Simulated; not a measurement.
# How long does PBE0 take for AlGe25H34?

AlGe25H34 has 60 atoms, and is taken here with a charge of −1 and with spin multiplicity 3, which need not be its ground state. A run at the PBE0-D4/def2-SVP level (988 basis functions) needed 40 s, on one NVIDIA H100 GPU and 11 threads of an AMD EPYC 7R13 (Zen 3). Every run below took under a minute.

Neighbour distances: Ge–Ge 2.43 to 2.46 Å, Al–Ge 2.50 to 2.52 Å, Ge–H 1.54 to 1.56 Å, Al–H 1.61 Å. Single points, run with an electronic-structure code. Settings: def2-SVP (988 functions); unrestricted; no search from other starts; density fitting. Hardware for each run: one NVIDIA H100 GPU and 11 threads of an AMD EPYC 7R13 (Zen 3).
- PBE-D4 (started from an earlier run): 18 s; energy −52174.06532 hartree
- PBE0-D4: 40 s; energy −52175.48759 hartree

No cost ratio is given, since the runs differ in settings. The highest filled level lies above zero in at least one run, where the extra charge is then held only by the finite basis.

The PBE0-D4 run was launched with `dft run in.yaml --threads 11 --pin off --events-out ev --progress --plain --max-ram 110592MiB --backend cuda --devices 0, --max-vram 75GiB`.

Each time is the wall time of a single run on a host shared with other jobs, which makes it rough. The times of the program are those of a development build of December 2026. Results belong to these settings; their convergence is not shown here.
